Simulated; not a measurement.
# Timings for C4H7NOSi: r²SCAN, CCSD(T) and more

C4H7NOSi (SMILES C[Si](C)(C#N)C=O) has 14 atoms, and is taken here as neutral and with spin multiplicity 1. A run at the CCSD(T)/def2-SVP level (137 basis functions) needed 15 s, on 2 threads of an Intel Xeon 6975P-C (Granite Rapids). Every run below took under a minute.

Neighbour distances: Si–C 1.87 to 1.93 Å, C–O 1.21 Å, C–N 1.16 Å, C–H 1.10 to 1.12 Å. Single points, run with an electronic-structure code. Each run used 2 threads of an Intel Xeon 6975P-C (Granite Rapids).

| Method | Basis | Energy (hartree) | Correlation energy (hartree) | Wall time | Notes |
| --- | --- | --- | --- | --- | --- |
| MP2 | def2-TZVPP (326 functions) | −575.11688 | −1.18806 | 11 s | 11 frozen orbitals |
| CCSD(T) | def2-SVP (137 functions) | −574.54661 | −1.05582 | 15 s | 11 frozen orbitals |

No cost ratio is given, since the runs differ in settings.

Another geometry was used too. Neighbour distances: Si–C 1.87 to 1.93 Å, C–O 1.20 Å, C–N 1.15 Å, C–H 1.09 to 1.11 Å. Single point, computed with an electronic-structure code. Settings: def2-SVP (137 functions); no search from other starts. r²SCAN-D4 took 1.5 s on 2 threads of an Intel Xeon 6975P-C (Granite Rapids). Result: energy −575.60310 hartree, HOMO–LUMO gap 3.21 eV.

The CCSD(T)/def2-SVP run was launched with `dft run input.yaml --threads 2 --pin off --max-ram 5220MiB --events-out events.jsonl --progress --plain --runs-dir runs`.

Each time is the wall time of a single run on a host shared with other jobs, which makes it rough. The program was a development build of December 2026, and later builds may differ in speed. Unless noted, its times include a search for a lower state from other starts. Results belong to these settings; their convergence is not shown here.
